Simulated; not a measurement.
The cost of calculations on CH9GaSeSi2Te

CH9GaSeSi2Te has 15 atoms, and is taken here with a charge of +1 and with spin multiplicity 2. A run at the CCSD(T)/def2-TZVPP level (387 basis functions) took 3.3 min, on one NVIDIA H100 GPU and 4 threads of an AMD EPYC 7R13 (Zen 3). Every run below took under five minutes.

Neighbour distances include: Ga–Te 2.93 Å, Si–Te 2.62 Å, Si–Se 2.26 to 2.29 Å, Ga–Si 2.37 Å. Single points, run with an electronic-structure code. Settings: unrestricted; core potential. Each one ran with one NVIDIA H100 GPU and 4 threads of an AMD EPYC 7R13 (Zen 3).

Method     Basis                       Energy (hartree)  Correlation energy (hartree)  Wall time  Notes
PBE-D4     def2-TZVPP (387 functions)  −5215.75608       –                             13 s
r²SCAN-D4  def2-TZVPP (387 functions)  −5216.77026       –                             13 s
B3LYP-D4   def2-TZVPP (387 functions)  −5217.00508       –                             10 s
PBE0-D4    def2-TZVPP (387 functions)  −5215.95119       –                             11 s
ωB97M-V    def2-TZVPP (387 functions)  −5216.39651       –                             18 s
B2PLYP     def2-TZVPP (387 functions)  −5215.53956       –                             12 s       33 frozen orbitals
MP2        def2-QZVPP (727 functions)  −5213.12506       −2.12196                      20 s       33 frozen orbitals
CCSD(T)    def2-TZVPP (387 functions)  −5212.36019       −1.46660                      3.3 min    33 frozen orbitals

No ratio to PBE-D4/def2-TZVPP is drawn for the higher levels, because of different settings or searches for a lower state.

The CCSD(T)/def2-TZVPP run was launched with:
    dft run in.yaml --threads 4 --pin off --events-out ev --progress --plain --max-ram 66560MiB --backend cuda --devices 0, --max-vram 37GiB

Each time is the wall time of a single run on a shared host, where other jobs can slow it. Other jobs may have used the GPU too. The program was a development build of December 2026, and later builds may differ in speed. Unless noted, its times include a search for a lower state from other starts. Results belong to these settings; their convergence is not shown here.
